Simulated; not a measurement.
ZnAl32N32 at 2 levels of theory: results, times and hardware

The system is a supercell of composition ZnAl32N32 with a charge of +2 per cell. A run at the HSE06 level (65 atoms, 1×1×1 shifted k mesh) needed 14 s, on one NVIDIA GB300 GPU and 8 threads of an Arm Neoverse V2. Every run below took under a minute.

Cell: 65 atoms, edges of 8.755 Å, angles of 90°, 10.33 Å³ per atom. Single points with forces, populations and analysis of states, run with an electronic-structure code. Settings: a 1×1×1 shifted k mesh; no spin polarisation; symmetry off. Hardware for each run: one NVIDIA GB300 GPU and 8 threads of an Arm Neoverse V2.

Method  Basis        Gap (eV)  Largest force (eV/Å)  Wall time
r²SCAN  PAW, 500 eV  4.78      0.085                 3.9 s
HSE06   PAW, 420 eV  5.45      0.091                 14 s

No ratio is drawn from the two times, since the runs differ in settings.

The HSE06 run was launched with:
    dft run in.yaml --threads 8 --pin off --max-ram 118750MiB --runs-dir r --events-out ev --progress --plain --backend cuda --devices 0,

Times are wall-clock times, each measured once on a host shared with other jobs, which makes it rough. Other jobs may have used the GPU too. The times of the program are those of a development build of December 2026. Gaps lie between the cell's highest filled and lowest empty level on the k mesh. The 1×1×1 mesh is coarse, and a denser one would cost more. Results belong to these settings; their convergence is not shown here.
